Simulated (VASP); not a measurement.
How long does r²SCAN take for Mo?

The system is a crystal of composition Mo. A relaxation of cell and atoms at the r²SCAN level (1 atom, 8×8×8 k mesh) finished in 3.7 min in VASP, with 1 MPI rank on an Intel Xeon Platinum 8559C (Emerald Rapids). Every run below took under five minutes.

Starting cell: 1 atom, space group I4/mmm, edges of 2.898 Å, angles of 122.4°, 122.4° and 85.8°, 16.54 Å³ per atom. Relaxations of cell and atoms, computed with VASP 6.6.1. Settings: plane waves to 600 eV with PAW (Mo_sv); an 8×8×8 k mesh; no spin polarisation.

Method  Relaxed volume (Å³/atom)  Gap (eV)  Wall time  Hardware
PBE     16.20                     none      70 s       1 MPI rank, Intel Xeon 6975P-C (Granite Rapids)
PBEsol  15.60                     none      21 s       1 MPI rank, Intel Xeon 6975P-C (Granite Rapids)
r²SCAN  16.10                     none      3.7 min    1 MPI rank, Intel Xeon Platinum 8559C (Emerald Rapids)

No ratio to PBE is drawn for r²SCAN, since the runs differ in hardware. The cell relaxes to 16.10 Å³ per atom with r²SCAN, against 16.20 with PBE. The time of r²SCAN includes a first step with PBE, which took 5.4 s.

Each step of the r²SCAN run was launched with:
    mpirun -np 1 vasp_std > vasp.out

Each time is the wall time of a single run on a shared host, where other jobs can slow it. Results belong to these settings; their convergence is not shown here.
